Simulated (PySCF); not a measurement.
# What OPBE and PBE0 cost for C3H10N2OSi

C3H10N2OSi (SMILES CN(C)[SiH2]C(N)=O) has 17 atoms, and is taken here as neutral and with spin multiplicity 1. A TDDFT calculation at the PBE0/def2-SVPD level (227 basis functions) finished in 36 s in PySCF, on 1 thread of an Arm Neoverse V1.

Neighbour distances include: Si–N 1.73 Å, Si–C 1.92 Å, C–O 1.22 Å, C–N 1.35 to 1.45 Å. TDDFT calculations with polarisability, run with PySCF 2.14.0 (with in-house routines). Settings: def2-SVPD (227 functions); density fitting. Each run used 1 thread of an Arm Neoverse V1.

| Method | Lowest singlet excitation (eV) | HOMO–LUMO gap (eV) | Wall time | Notes |
| --- | --- | --- | --- | --- |
| OPBE | 3.88 | 3.81 | 24 s | 3 singlets and 2 triplets; Tamm–Dancoff; continuum solvent, dimethylsulfoxide |
| PBE0 | 4.57 | 6.27 | 36 s | 6 singlets and 2 triplets |

No ratio is drawn from the two times, since the runs differ in settings.

Times are wall-clock times, each measured once on a shared host, where other jobs can slow it. Results belong to these settings; their convergence is not shown here.
